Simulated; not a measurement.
# How long does HSE06 take for BeGeAs2?

The system is a crystal of composition BeGeAs2. A run at the HSE06 level (4 atoms, 6×6×4 k mesh) needed 1.7 min, on 4 threads of an Arm Neoverse V1. Every run below took under five minutes.

Cell: 4 atoms, space group P3m1, edges of 3.812, 3.812 and 6.056 Å, angles of 90°, 90° and 120°, 19.05 Å³ per atom. Single points with forces, stress and bands on a path, computed with an electronic-structure code. Settings: no spin polarisation. Hardware for each run: 4 threads of an Arm Neoverse V1.

| Method | Basis | k mesh | Gap (eV) | Pressure (GPa) | Largest force (eV/Å) | Wall time |
| --- | --- | --- | --- | --- | --- | --- |
| PBE | PAW, 420 eV | 12×12×4 | none | 5.5 | 0.358 | 5.1 s |
| r²SCAN | PAW, 500 eV | 12×12×4 | 0.02 | 3.5 | 0.004 | 11 s |
| HSE06 | PAW, 420 eV | 6×6×4 | 0.29 | 3.3 | 0.102 | 1.7 min |

No ratio to PBE is drawn for r²SCAN or HSE06, since the runs differ in settings.

The HSE06 run was launched with `dft run input.yaml --threads 4 --pin off --max-ram 3686MiB --backend cpu --events-out ev --progress --plain --runs-dir out`.

Each time is the wall time of a single run on a host shared with other jobs, which makes it rough. The times of the program are those of a development build of December 2026. Gaps are read on the k mesh, which can miss the band edges. Results belong to these settings; their convergence is not shown here.
